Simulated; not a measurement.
# How long does r²SCAN take for BSi3H6Cl?

BSi3H6Cl has 11 atoms, and is taken here as neutral and with spin multiplicity 1. A run at the r²SCAN-D4/def2-SVP level (116 basis functions) finished in 2.3 s, on 2 threads of an Intel Xeon Platinum 8259CL (Cascade Lake). Every run below took under ten seconds.

Neighbour distances include: Si–Cl 2.06 Å, Si–Si 2.31 Å, B–Si 1.87 to 1.88 Å, Si–H 1.47 to 1.49 Å. Single points, run with an electronic-structure code. Hardware for each run: 2 threads of an Intel Xeon Platinum 8259CL (Cascade Lake).

| Method | Basis | Energy (hartree) | HOMO–LUMO gap (eV) | Wall time | Notes |
| --- | --- | --- | --- | --- | --- |
| r²SCAN-D4 | def2-SVP (116 functions) | −1356.53353 | 1.89 | 2.3 s | no search from other starts |
| HF | STO-3G (47 functions) | −1339.18458 | – | 0.54 s |  |

No ratio is drawn from the two times, since the runs differ in settings.

The r²SCAN-D4/def2-SVP run was launched with `dft run input.yaml --threads 2 --pin off --max-ram 4350MiB --events-out events.jsonl --progress --plain --runs-dir runs`.

Each time is the wall time of a single run on a host shared with other jobs, which makes it rough. The program was a development build of December 2026, and later builds may differ in speed. Unless noted, its times include a search for a lower state from other starts. The results hold for the settings shown, and need not be converged.
